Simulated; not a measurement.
# How long does r²SCAN take for CH7InN2O?

CH7InN2O (SMILES N[CH2][In]([NH2])[OH]) has 12 atoms, and is taken here as neutral and with spin multiplicity 1. A run at the r²SCAN-D4/def2-SVP level (117 basis functions) finished in 2.4 s, on 2 threads of an AMD EPYC 7R43 (Zen 3). Every run below took under ten seconds.

Neighbour distances include: In–O 2.00 Å, In–N 2.13 Å, In–C 2.37 Å, C–N 1.39 Å. Single points, run with an electronic-structure code. Each run used 2 threads of an AMD EPYC 7R43 (Zen 3).

| Method | Basis | Energy (hartree) | HOMO–LUMO gap (eV) | Wall time | Notes |
| --- | --- | --- | --- | --- | --- |
| r²SCAN-D4 | def2-SVP (117 functions) | −416.93954 | 3.31 | 2.4 s | no search from other starts; core potential |
| HF | STO-3G (54 functions) | −5905.63587 | – | 0.69 s |  |

No cost ratio is given, since the runs differ in settings.

The r²SCAN-D4/def2-SVP run was launched with `dft run input.yaml --threads 2 --pin off --max-ram 5220MiB --events-out events.jsonl --progress --plain --runs-dir runs`.

Each time is the wall time of a single run on a host shared with other jobs, which makes it rough. The times of the program are those of a development build of December 2026. Unless noted, its times include a search for a lower state from other starts. Results belong to these settings; their convergence is not shown here.
